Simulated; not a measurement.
# Timings for Cs2SnF6: PBEsol and r²SCAN

The system is a crystal of composition Cs2SnF6. A relaxation of cell and atoms at the r²SCAN+rVV10 level (9 atoms, 6×6×6 k mesh) took 85 s, on 4 threads of an Intel Xeon at 2.7 GHz. Every run below took under five minutes.

Starting cell: 9 atoms, space group P-62m, edges of 6.985, 6.985 and 3.572 Å, angles of 90°, 90° and 120°, 16.77 Å³ per atom. Relaxation of cell and atoms, run with an electronic-structure code. Further output: fields on a grid. Settings: plane waves to 500 eV with PAW; a 6×6×6 k mesh; no spin polarisation. r²SCAN+rVV10 took 85 s on 4 threads of an Intel Xeon at 2.7 GHz. Result: relaxed volume 16.59 Å³/atom, gap 4.27 eV.

Starting cell: 9 atoms, space group P-62m, edges of 7.142, 7.142 and 3.899 Å, angles of 90°, 90° and 120°, 19.14 Å³ per atom. Relaxation of cell and atoms, run with an electronic-structure code. Settings: plane waves to 420 eV with PAW; a 6×6×6 k mesh; no spin polarisation. PBEsol took 93 s on 4 threads of an Intel Xeon at 2.7 GHz. Result: relaxed volume 16.77 Å³/atom, gap 3.35 eV.

The r²SCAN+rVV10 run was launched with `dft run input.yaml --threads 4 --pin off --max-ram 4608MiB --backend cpu --events-out ev --progress --plain --runs-dir out`.

Times are wall-clock times, each measured once on a shared host, where other jobs can slow it. The program was a development build of December 2026, and later builds may differ in speed. Gaps are read on the k mesh, which can miss the band edges. The results hold for the settings shown, and need not be converged.
